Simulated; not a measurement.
# How long does CCSDT(Q) take for GeN2H?

GeN2H has 4 atoms, and is taken here as neutral and with spin multiplicity 6, which need not be its ground state. A run at the CCSDT(Q)/cc-pVDZ level (60 basis functions) needed 96 s, on 1 thread of an Arm Neoverse V1.

Neighbour distances: Ge–N 1.79 Å, Ge–H 1.53 Å. Single points, run with an electronic-structure code. Settings: cc-pVDZ (60 functions); unrestricted. Hardware for each run: 1 thread of an Arm Neoverse V1.

| Method | Energy (hartree) | Correlation energy (hartree) | Wall time | Notes |
| --- | --- | --- | --- | --- |
| PBE | −2186.28356 | – | 4.1 s |  |
| r²SCAN | −2186.67032 | – | 12 s |  |
| HF | −2184.59160 | – | 1.7 s |  |
| B3LYP | −2186.77224 | – | 3.4 s |  |
| HSE06 | −2186.34392 | – | 3.3 s |  |
| ωB97M-V | −2186.57702 | – | 15 s |  |
| PBE-QIDH | −2185.91526 | – | 3.6 s | 16 frozen orbitals |
| MP2 | −2184.87063 | −0.27902 | 7.0 s | 11 frozen orbitals; also forces |
| RPA@PBE | −2185.05558 | −0.51523 | 7.5 s | 16 frozen orbitals |
| CCSD(T) | −2184.90618 | −0.31458 | 6.0 s | 16 frozen orbitals |
| CCSDT(Q) | −2184.90880 | −0.31719 | 96 s | 16 frozen orbitals |

No ratio to PBE is drawn for the higher levels, because of different settings or searches for a lower state. CCSDT(Q) lies 2.62 millihartree below CCSD(T).

The CCSDT(Q) run was launched with `dft run in.yaml --threads 1 --pin off --events-out ev --progress --plain --max-ram 2393MiB`.

Each time is the wall time of a single run on a shared host, where other jobs can slow it. The times of the program are those of a development build of December 2026. Unless noted, its times include a search for a lower state from other starts. The results hold for the settings shown, and need not be converged.
